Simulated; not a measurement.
# What r²SCAN and CCSD(T) cost for C5H10OSi

C5H10OSi (SMILES CC1CC=CO[SiH2]1) has 17 atoms, and is taken here as neutral and with spin multiplicity 1. A run at the CCSD(T)/def2-SVP level (152 basis functions) needed 56 s, on 4 threads of an Arm Neoverse N1. Every run below took under a minute.

Neighbour distances include: Si–O 1.69 Å, Si–C 1.88 Å, C–O 1.36 Å, C–C 1.35 to 1.54 Å. Single points, computed with an electronic-structure code. Hardware for each run: 4 threads of an Arm Neoverse N1.

| Method | Basis | Energy (hartree) | Correlation energy (hartree) | Wall time | Notes |
| --- | --- | --- | --- | --- | --- |
| MP2 | def2-TZVPP (368 functions) | −560.28422 | −1.18951 | 17 s | 11 frozen orbitals |
| CCSD(T) | def2-SVP (152 functions) | −559.75571 | −1.07115 | 56 s | 11 frozen orbitals |

No ratio is drawn from the two times, since the runs differ in settings.

Another geometry was used too. Neighbour distances include: Si–O 1.64 Å, Si–C 1.90 Å, C–O 1.36 Å, C–C 1.32 to 1.54 Å. Single point, run with an electronic-structure code. Settings: def2-SVP (152 functions); no search from other starts. r²SCAN-D4 took 4.2 s on 4 threads of an Arm Neoverse N1. Result: energy −560.80396 hartree.

The CCSD(T)/def2-SVP run was launched with `dft run input.yaml --threads 4 --pin off --max-ram 7830MiB --events-out events.jsonl --progress --plain --runs-dir runs`.

Times are wall-clock times, each measured once on a host shared with other jobs, which makes it rough. The program was a development build of December 2026, and later builds may differ in speed. Unless noted, its times include a search for a lower state from other starts. The results hold for the settings shown, and need not be converged.
